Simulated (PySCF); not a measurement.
# The cost of calculations on C2H5AlBrN

C2H5AlBrN (SMILES C#[C][AlH-]([NH3+])[Br]) has 10 atoms, and is taken here as neutral and with spin multiplicity 1. An NMR calculation at the B3LYP/pcSseg-2 level (284 basis functions) finished in 34 s in PySCF, on 1 thread of an Arm Neoverse V2. Every run below took under a minute.

Neighbour distances include: Al–Br 2.30 Å, Al–N 2.04 Å, Al–C 1.93 Å, C–C 1.22 Å. NMR calculations, run with PySCF 2.14.0 (with in-house routines). Settings: pcSseg-2 (284 functions); density fitting. Each run used 1 thread of an Arm Neoverse V2.

| Method | Mean C shielding (ppm) | Mean H shielding (ppm) | HOMO–LUMO gap (eV) | Wall time |
| --- | --- | --- | --- | --- |
| KT2 | 90.4 | 28.68 | 4.96 | 39 s |
| PBE | 79.7 | 28.77 | 4.94 | 38 s |
| B3LYP | 78.7 | 28.93 | 6.38 | 34 s |

On like hardware and at like settings, B3LYP took about 0.90 times as long as PBE. A ratio under one can come from fewer iterations or a quieter host.

Times are wall-clock times, each measured once on a host shared with other jobs, which makes it rough. The results hold for the settings shown, and need not be converged.
